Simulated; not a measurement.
Ga3Bi2N at 2 levels of theory: results, times and hardware

The system is a crystal of composition Ga3Bi2N. A run at the r²SCAN level (6 atoms, 8×8×8 k mesh) finished in 73 s, on 2 threads of an Arm Neoverse V1. Every run below took under five minutes.

Cell: 6 atoms, space group Imm2, edges of 7.053 Å, angles of 147°, 59.4° and 132.1°, 23.40 Å³ per atom. Single points with forces, stress and bands on a path, computed with an electronic-structure code. Settings: an 8×8×8 k mesh; no spin polarisation. Each run used 2 threads of an Arm Neoverse V1.

Method  Basis        Gap (eV)  Pressure (GPa)  Largest force (eV/Å)  Wall time
PBE     PAW, 420 eV  none      2.5             0.215                 38 s
r²SCAN  PAW, 500 eV  none      0.0             0.003                 73 s

No ratio is drawn from the two times, since the runs differ in settings.

The r²SCAN run was launched with:
    dft run input.yaml --threads 2 --pin off --max-ram 3686MiB --backend cpu --events-out ev --progress --plain --runs-dir out

Each time is the wall time of a single run on a host shared with other jobs, which makes it rough. The times of the program are those of a development build of December 2026. The results hold for the settings shown, and need not be converged.
